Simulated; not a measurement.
What PBE and HSE06 cost for TiAl2O5

The system is a crystal of composition TiAl2O5. A run at the HSE06 level (16 atoms, 4×2×4 k mesh) finished in 51 s, on one NVIDIA H100 GPU and 2 threads of an AMD EPYC 7R13 (Zen 3). Every run below took under five minutes.

Cell: 16 atoms, space group Cmc2_1, edges of 3.624, 9.525 and 5.058 Å, angles of 90°, 111° and 90°, 10.19 Å³ per atom. Single points with forces, stress and bands on a path, computed with an electronic-structure code. Settings: no spin polarisation. Each one ran with one NVIDIA H100 GPU and 2 threads of an AMD EPYC 7R13 (Zen 3).

Method  Basis        k mesh  Gap (eV)  Pressure (GPa)  Largest force (eV/Å)  Wall time
PBE     PAW, 420 eV  8×4×8   3.33      5.8             0.103                 5.3 s
r²SCAN  PAW, 500 eV  8×4×8   3.73      0.0             0.003                 3.3 s
HSE06   PAW, 420 eV  4×2×4   5.03      −1.5            0.268                 51 s
PBE0    PAW, 420 eV  4×2×4   5.80      −1.5            0.272                 70 s

No ratio to PBE is drawn for r²SCAN, HSE06 or PBE0, since the runs differ in settings.

Starting cell: 16 atoms, space group Cmc2_1, edges of 3.650, 9.630 and 5.107 Å, angles of 90°, 110.9° and 90°, 10.48 Å³ per atom. Relaxation of cell and atoms, run with an electronic-structure code. Further output: fields on a grid. Settings: plane waves to 500 eV with PAW; a 6×4×6 k mesh; no spin polarisation. r²SCAN took 17 s on one NVIDIA H100 GPU and 2 threads of an AMD EPYC 7R13 (Zen 3). Result: relaxed volume 10.19 Å³/atom, gap 3.73 eV.

Times are wall-clock times, each measured once on a shared host, where other jobs can slow it. Other jobs may have used the GPU too. The program was a development build of December 2026, and later builds may differ in speed. Gaps are read on the k mesh, which can miss the band edges. Results belong to these settings; their convergence is not shown here.
